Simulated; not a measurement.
# What PBE and CCSDT(Q) cost for BS

BS has 2 atoms, and is taken here with a charge of −1 and with spin multiplicity 3, which need not be its ground state. A run at the CCSDT(Q)/aug-cc-pVTZ level (96 basis functions) took 16 s, on one NVIDIA H100 GPU and 2 threads of an AMD EPYC 7R13 (Zen 3). Every run below took under a minute.

Neighbour distances: B–S 1.69 Å. Single points, run with an electronic-structure code. Settings: aug-cc-pVTZ (96 functions); unrestricted.

| Method | Energy (hartree) | Correlation energy (hartree) | Wall time | Hardware | Notes |
| --- | --- | --- | --- | --- | --- |
| LDA | −421.33546 | – | 7.0 s | 1 × NVIDIA H100 + 2 threads, AMD EPYC 7R13 (Zen 3) |  |
| PBE | −422.77927 | – | 4.3 s | 1 × NVIDIA H100 + 2 threads, AMD EPYC 7R13 (Zen 3) |  |
| r²SCAN | −422.94850 | – | 4.3 s | 1 × NVIDIA H100 + 2 threads, AMD EPYC 7R13 (Zen 3) |  |
| HF | −422.16667 | – | 4.4 s | 1 thread, AMD EPYC 7R13 (Zen 3) |  |
| B3LYP | −423.00671 | – | 4.1 s | 1 × NVIDIA H100 + 2 threads, AMD EPYC 7R13 (Zen 3) |  |
| PBE0 | −422.81125 | – | 4.7 s | 1 × NVIDIA H100 + 2 threads, AMD EPYC 7R13 (Zen 3) |  |
| ωB97M-V | −422.94752 | – | 8.0 s | 1 × NVIDIA H100 + 2 threads, AMD EPYC 7R13 (Zen 3) |  |
| B2PLYP | −422.83251 | – | 3.8 s | 1 × NVIDIA H100 + 2 threads, AMD EPYC 7R13 (Zen 3) | 6 frozen orbitals |
| RPA@PBE | −422.58123 | −0.43942 | 17 s | 1 × NVIDIA H100 + 2 threads, AMD EPYC 7R13 (Zen 3) | 6 frozen orbitals |
| CCSD(T) | −422.44318 | −0.27649 | 12 s | 1 × NVIDIA H100 + 2 threads, AMD EPYC 7R13 (Zen 3) | 6 frozen orbitals |
| CCSDT(Q) | −422.44559 | −0.27891 | 16 s | 1 × NVIDIA H100 + 2 threads, AMD EPYC 7R13 (Zen 3) | 6 frozen orbitals |

No ratio to PBE is drawn for the higher levels, because of searches for a lower state. The highest filled level lies above zero in at least one run, where the extra charge is then held only by the finite basis. CCSDT(Q) lies 2.41 millihartree below CCSD(T).

The CCSDT(Q) run was launched with `dft run in.yaml --threads 2 --pin off --events-out ev --progress --plain --max-ram 16896MiB --backend cuda --devices 0, --max-vram 18GiB`.

Times are wall-clock times, each measured once on a host shared with other jobs, which makes it rough. Other jobs may have used the GPU too. The times of the program are those of a development build of December 2026. Unless noted, its times include a search for a lower state from other starts. Results belong to these settings; their convergence is not shown here.
